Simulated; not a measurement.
# What PBE and r²SCAN cost for CrAs2

The system is a crystal of composition CrAs2. A run at the r²SCAN level (6 atoms, 6×6×10 k mesh) needed 2.4 min, on 1 thread of an Intel Xeon 6975P-C (Granite Rapids).

Starting cell: 6 atoms, space group P4_2/mnm, edges of 5.937, 5.937 and 3.087 Å, angles of 90°, 18.14 Å³ per atom. Relaxation of cell and atoms, computed with an electronic-structure code. Further output: populations. Settings: plane waves to 420 eV with PAW; a 6×6×10 k mesh; spin-polarised. PBE took 2.0 min on 1 thread of an Intel Xeon 6975P-C (Granite Rapids). Result: relaxed volume 18.12 Å³/atom, no gap, net moment 0.32 μB.

Another cell: 6 atoms, space group P4_2/mnm, edges of 5.943, 5.943 and 3.079 Å, angles of 90°, 18.12 Å³ per atom. Single point with forces, stress and populations, computed with an electronic-structure code. Settings: plane waves to 500 eV with PAW; a 6×6×10 k mesh; spin-polarised. r²SCAN took 2.4 min on 1 thread of an Intel Xeon 6975P-C (Granite Rapids). Result: no gap, pressure −1.7 GPa, largest force 0.162 eV/Å, net moment 0.43 μB.

The r²SCAN run was launched with `dft run input.yaml --threads 1 --pin off --max-ram 2560MiB --backend cpu --events-out ev --progress --plain --runs-dir out`.

Each time is the wall time of a single run on a host shared with other jobs, which makes it rough. The program was a development build of December 2026, and later builds may differ in speed. With spin, its times can include a search for a lower state. Some runs may not have reached the lowest state. The results hold for the settings shown, and need not be converged.
